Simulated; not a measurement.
# What PBE and HSE06 cost for NaIn15P15

The system is a supercell of composition NaIn15P15 with a charge of +1 per cell. A run at the HSE06 level (31 atoms, 1×1×1 shifted k mesh) took 41 s, on one NVIDIA H100 GPU and 2 threads of an AMD EPYC 7R13 (Zen 3), building on an earlier run. Every run below took under a minute.

Cell: 31 atoms, edges of 10.233 Å, angles of 109.5°, 26.61 Å³ per atom. Single points with forces, run with an electronic-structure code. Settings: a 1×1×1 shifted k mesh; spin-polarised; total moment held. Each run used one NVIDIA H100 GPU and 2 threads of an AMD EPYC 7R13 (Zen 3).

| Method | Basis | Gap (eV) | Largest force (eV/Å) | Net moment (μB) | Wall time | Notes |
| --- | --- | --- | --- | --- | --- | --- |
| LDA | PAW (an earlier set), 420 eV | none | 0.230 | 2.00 | 2.4 s |  |
| PBE | PAW (an earlier set), 550 eV | 0.04 | 0.006 | 2.00 | 3.0 s |  |
| r²SCAN | PAW (an earlier set), 500 eV | 0.19 | 0.156 | 2.00 | 3.8 s |  |
| HSE06 | PAW (an earlier set), 420 eV | – | 0.246 | – | 41 s | started from an earlier run; also populations, field gradients and analysis of states |

No ratio to PBE is drawn for r²SCAN or HSE06, since the runs differ in settings. At one k point in this cell, the results of HSE06 may be off.

Times are wall-clock times, each measured once on a host shared with other jobs, which makes it rough. Other jobs may have used the GPU too. The times of the program are those of a development build of December 2026. With spin, its times can include a search for a lower state. Gaps lie between the cell's highest filled and lowest empty level on the k mesh. The 1×1×1 mesh is coarse, and a denser one would cost more. The results hold for the settings shown, and need not be converged.
